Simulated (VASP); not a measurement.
# The cost of calculations on CrIn2N2

The system is a crystal of composition CrIn2N2. A run at the r²SCAN level (10 atoms, 6×6×6 k mesh) finished in 15 min in VASP, with 1 MPI rank on an Intel Xeon (Emerald Rapids).

Cell: 10 atoms, space group Fd-3m, edges of 6.046 Å, angles of 60°, 15.63 Å³ per atom. Single points, computed with VASP 6.6.1. Settings: a 6×6×6 k mesh; no spin polarisation.
- PBE (plane waves to 600 eV with PAW (Cr_pv, In_d, N); also fields on a grid): 3.6 min with 1 MPI rank on an Intel Xeon; no gap, pressure 0.0 GPa
- r²SCAN (plane waves to 660 eV with PAW (Cr_pv, In_d, N)): 15 min with 1 MPI rank on an Intel Xeon (Emerald Rapids); no gap, pressure −2.6 GPa

No ratio is drawn from the two times, since the runs differ in hardware and settings. The time of r²SCAN includes a first step with PBE, which took 4.4 min.

Each step of the r²SCAN run was launched with `mpirun -np 1 vasp_std > vasp.out`.

Times are wall-clock times, each measured once on a shared host, where other jobs can slow it. The results hold for the settings shown, and need not be converged.
